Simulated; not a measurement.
# Timings for C4H7F3: LDA, CCSD(T) and more

C4H7F3 (SMILES CC(CF)C(F)F) has 14 atoms, and is taken here as neutral and with spin multiplicity 1. A run at the CCSD(T)/def2-SVP level (133 basis functions) finished in 25 s, on 4 threads of an Intel Xeon Platinum 8375C (Ice Lake). Every run below took under a minute.

Neighbour distances: C–F 1.36 to 1.39 Å, C–C 1.51 to 1.52 Å, C–H 1.09 to 1.10 Å. Single points, computed with an electronic-structure code. Each one ran with 4 threads of an Intel Xeon Platinum 8375C (Ice Lake).

| Method | Basis | Energy (hartree) | Correlation energy (hartree) | HOMO–LUMO gap (eV) | Dipole (D) | Wall time | Notes |
| --- | --- | --- | --- | --- | --- | --- | --- |
| LDA | def2-TZVPP (315 functions) | −453.00139 | – | 7.96 | – | 1.9 s |  |
| BLYP-D4 | def2-TZVPP (315 functions) | −456.27657 | – | 7.97 | – | 2.7 s |  |
| B97M-V | def2-TZVPP (315 functions) | −456.26156 | – | 8.73 | – | 8.5 s |  |
| r²SCAN-D4 | def2-TZVPP (315 functions) | −456.15034 | – | 9.08 | 1.89 | 5.5 s | also forces |
| HSE06-D4 | def2-TZVPP (315 functions) | −455.87694 | – | 9.75 | – | 7.0 s |  |
| LC-ωPBE | def2-TZVPP (315 functions) | −456.11241 | – | 15.39 | – | 5.5 s |  |
| PBE0-D4 | def2-TZVPP (315 functions) | −455.89899 | – | 10.53 | – | 3.9 s |  |
| B2PLYP | def2-TZVPP (315 functions) | −456.06054 | – | – | – | 13 s | 7 frozen orbitals |
| MP2 | def2-TZVPP (315 functions) | −455.48750 | −1.42694 | – | – | 9.5 s | 7 frozen orbitals |
| RPA@PBE | def2-TZVPP (315 functions) | −456.21876 | −2.23822 | – | – | 13 s | 7 frozen orbitals |
| CCSD(T) | def2-SVP (133 functions) | −454.70349 | −1.18962 | – | – | 25 s | 7 frozen orbitals |

On like hardware and at like settings, B2PLYP/def2-TZVPP took about 7.0 times as long as LDA/def2-TZVPP, MP2/def2-TZVPP about 5.1 times and RPA@PBE/def2-TZVPP about 6.7 times. No ratio to LDA/def2-TZVPP is drawn for r²SCAN-D4/def2-TZVPP or CCSD(T)/def2-SVP, since the runs differ in settings.

The CCSD(T)/def2-SVP run was launched with `dft run in.yaml --threads 4 --pin off --events-out ev --progress --plain --max-ram 11315MiB`.

Each time is the wall time of a single run on a host shared with other jobs, which makes it rough. The program was a development build of December 2026, and later builds may differ in speed. Unless noted, its times include a search for a lower state from other starts. The results hold for the settings shown, and need not be converged.
